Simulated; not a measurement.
# Ga16SiAs16: results and run times by method

The system is a supercell of composition Ga16SiAs16 with a charge of +2 per cell. A run at the HSE06 level (33 atoms, 1×1×1 shifted k mesh) took 20 s, on one NVIDIA H100 GPU and 2 threads of an AMD EPYC 7R13 (Zen 3), building on an earlier run. Every run below took under a minute.

Cell: 33 atoms, edges of 9.812 Å, angles of 109.5°, 22.04 Å³ per atom. Single points with forces, computed with an electronic-structure code. Settings: a 1×1×1 shifted k mesh; no spin polarisation. Hardware for each run: one NVIDIA H100 GPU and 2 threads of an AMD EPYC 7R13 (Zen 3).

| Method | Basis | Gap (eV) | Largest force (eV/Å) | Wall time | Notes |
| --- | --- | --- | --- | --- | --- |
| PBE | PAW (an earlier set), 550 eV | 1.66 | 0.009 | 3.8 s |  |
| r²SCAN | PAW (an earlier set), 500 eV | 1.97 | 0.083 | 4.6 s |  |
| HSE06 | PAW (an earlier set), 420 eV | – | 0.061 | 20 s | started from an earlier run; also populations and analysis of states |

No ratio to PBE is drawn for r²SCAN or HSE06, since the runs differ in settings. At one k point in this cell, the results of HSE06 may be off.

Each time is the wall time of a single run on a shared host, where other jobs can slow it. Other jobs may have used the GPU too. The program was a development build of December 2026, and later builds may differ in speed. Gaps lie between the cell's highest filled and lowest empty level on the k mesh. The 1×1×1 mesh is coarse, and a denser one would cost more. Results belong to these settings; their convergence is not shown here.
